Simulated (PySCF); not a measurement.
# C8H6N2 at 3 levels of theory: results, times and hardware

C8H6N2 (SMILES c1ccc2cnncc2c1) has 16 atoms, and is taken here as neutral and with spin multiplicity 1. An NMR calculation at the B3LYP/pcSseg-1 level (200 basis functions) finished in 54 s in PySCF, on 1 thread of an Intel Xeon at 2.3 GHz. Every run below took under five minutes.

Neighbour distances: N–N 1.32 Å, C–N 1.30 Å, C–C 1.37 to 1.42 Å, C–H 1.08 Å. NMR calculations, computed with PySCF 2.14.0 (with in-house routines). Settings: pcSseg-1 (200 functions); density fitting. Each one ran with 1 thread of an Intel Xeon at 2.3 GHz.

| Method | Mean C shielding (ppm) | Mean H shielding (ppm) | HOMO–LUMO gap (eV) | Wall time | Notes |
| --- | --- | --- | --- | --- | --- |
| PBE | 47.1 | 22.98 | 2.18 | 1.8 min |  |
| B3LYP | 43.0 | 23.20 | 4.25 | 54 s |  |
| PBE0 | 48.7 | 22.94 | 4.70 | 84 s | also fields on a grid |

No ratio to PBE is drawn for B3LYP or PBE0, because of different settings or possibly different loads on the hosts. A busy host probably lengthened the runs of PBE, B3LYP and PBE0.

Times are wall-clock times, each measured once on a shared host, where other jobs can slow it. Results belong to these settings; their convergence is not shown here.
